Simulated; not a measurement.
# What PBE and r²SCAN cost for Zr3TiB4

The system is a crystal of composition Zr3TiB4. A run at the r²SCAN level (8 atoms, 12×12×4 k mesh) finished in 26 s, on 1 thread of an Intel Xeon Platinum 8488C (Sapphire Rapids).

Cell: 8 atoms, space group P-6m2, edges of 3.163, 3.163 and 12.060 Å, angles of 90°, 90° and 120°, 13.06 Å³ per atom. Single points with forces and stress, computed with an electronic-structure code. Settings: no spin polarisation. Each run used 1 thread of an Intel Xeon Platinum 8488C (Sapphire Rapids).

| Method | Basis | k mesh | Gap (eV) | Pressure (GPa) | Largest force (eV/Å) | Wall time |
| --- | --- | --- | --- | --- | --- | --- |
| PBE | PAW, 420 eV | 6×6×2 | none | 0.1 | 0.019 | 3.2 s |
| r²SCAN | PAW, 500 eV | 12×12×4 | none | 0.0 | 0.069 | 26 s |

No cost ratio is given, since the runs differ in settings.

The r²SCAN run was launched with `dft run input.yaml --threads 1 --pin off --max-ram 2560MiB --backend cpu --events-out ev --progress --plain --runs-dir out`.

Times are wall-clock times, each measured once on a shared host, where other jobs can slow it. The times of the program are those of a development build of December 2026. The results hold for the settings shown, and need not be converged.
